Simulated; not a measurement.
How long does CCSD(T) take for SiNH6OBr?

SiNH6OBr has 10 atoms, and is taken here as neutral and with spin multiplicity 1. A run at the CCSD(T)/def2-TZVPP level (236 basis functions) finished in 19 s, on 8 threads of an Intel Xeon 6975P-C (Granite Rapids). Every run below took under a minute.

Neighbour distances include: Si–Br 2.27 Å, Si–N 1.69 Å, Si–H 1.48 Å, O–H 0.96 Å. No bond of normal length joins SiNH4Br and H2O, which come within 2.19 Å. The geometry need not be a minimum. Single points, computed with an electronic-structure code. Hardware for each run: 8 threads of an Intel Xeon 6975P-C (Granite Rapids).

Method     Basis                       Energy (hartree)  Correlation energy (hartree)  HOMO–LUMO gap (eV)  Wall time  Notes
BLYP-D4    def2-TZVPP (236 functions)  −2997.38698       –                             –                   0.60 s
PBE-D4     def2-TZVPP (236 functions)  −2996.70463       –                             –                   0.60 s
B97M-V     def2-TZVPP (236 functions)  −2996.81858       –                             –                   1.8 s
r²SCAN-D4  def2-TZVPP (236 functions)  −2997.28155       –                             –                   1.1 s
HF         STO-3G (43 functions)       −2961.36452       –                             –                   0.10 s
B3LYP-D4   def2-TZVPP (236 functions)  −2997.45836       –                             –                   0.80 s
PBE0-D4    def2-TZVPP (236 functions)  −2996.82916       –                             8.20                0.90 s
ωB97M-V    def2-TZVPP (236 functions)  −2997.17115       –                             –                   1.9 s
PBE-QIDH   def2-TZVPP (236 functions)  −2996.41669       –                             –                   1.6 s      16 frozen orbitals
MP2        def2-QZVPP (453 functions)  −2995.62875       −1.24826                      –                   6.5 s      16 frozen orbitals
RPA@PBE    def2-TZVPP (236 functions)  −2995.66305       −1.40056                      –                   1.6 s      16 frozen orbitals
CCSD(T)    def2-TZVPP (236 functions)  −2995.26140       −0.94612                      –                   19 s       16 frozen orbitals

At the same numerical settings on the same kind of machine, PBE-QIDH/def2-TZVPP took about as long as B97M-V/def2-TZVPP, RPA@PBE/def2-TZVPP about 0.89 times as long and CCSD(T)/def2-TZVPP about 11 times as long. A ratio under one can come from fewer iterations or a quieter host. No ratio to B97M-V/def2-TZVPP is drawn for B3LYP-D4/def2-TZVPP, PBE0-D4/def2-TZVPP or MP2/def2-QZVPP, because of different settings or a very short run.

The CCSD(T)/def2-TZVPP run was launched with:
    dft run in.yaml --threads 8 --pin off --events-out ev --progress --plain --max-ram 19148MiB

Times are wall-clock times, each measured once on a host shared with other jobs, which makes it rough. The program was a development build of December 2026, and later builds may differ in speed. Unless noted, its times include a search for a lower state from other starts. Results belong to these settings; their convergence is not shown here.
